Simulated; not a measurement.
# Timings for CH5MoNS2: r²SCAN, CCSD(T) and more

CH5MoNS2 has 10 atoms, and is taken here as neutral and with spin multiplicity 1. A run at the CCSD(T)/def2-SVP level (120 basis functions) needed 29 s, on 2 threads of an Arm Neoverse V2. Every run below took under a minute.

Neighbour distances include: Mo–S 2.13 Å, Mo–N 2.18 Å, Mo–C 1.89 Å, N–H 1.02 Å. Single points, run with an electronic-structure code. Settings: core potential. Hardware for each run: 2 threads of an Arm Neoverse V2.

| Method | Basis | Energy (hartree) | Correlation energy (hartree) | Wall time | Notes |
| --- | --- | --- | --- | --- | --- |
| MP2 | def2-TZVPP (272 functions) | −959.27878 | −1.37460 | 18 s | 12 frozen orbitals |
| CCSD(T) | def2-SVP (120 functions) | −958.56413 | −1.07370 | 29 s | 12 frozen orbitals |

No cost ratio is given, since the runs differ in settings.

Another geometry was used too. Neighbour distances include: Mo–S 2.15 Å, Mo–N 2.30 Å, Mo–C 1.94 Å, N–H 1.03 Å. Single point, run with an electronic-structure code. Settings: def2-SVP (120 functions); no search from other starts; core potential. r²SCAN-D4 took 3.9 s on 2 threads of an Arm Neoverse V2. Result: energy −960.15827 hartree, HOMO–LUMO gap 2.70 eV.

The CCSD(T)/def2-SVP run was launched with `dft run input.yaml --threads 2 --pin off --max-ram 5220MiB --events-out events.jsonl --progress --plain --runs-dir runs`.

Each time is the wall time of a single run on a shared host, where other jobs can slow it. The program was a development build of December 2026, and later builds may differ in speed. Unless noted, its times include a search for a lower state from other starts. The results hold for the settings shown, and need not be converged.
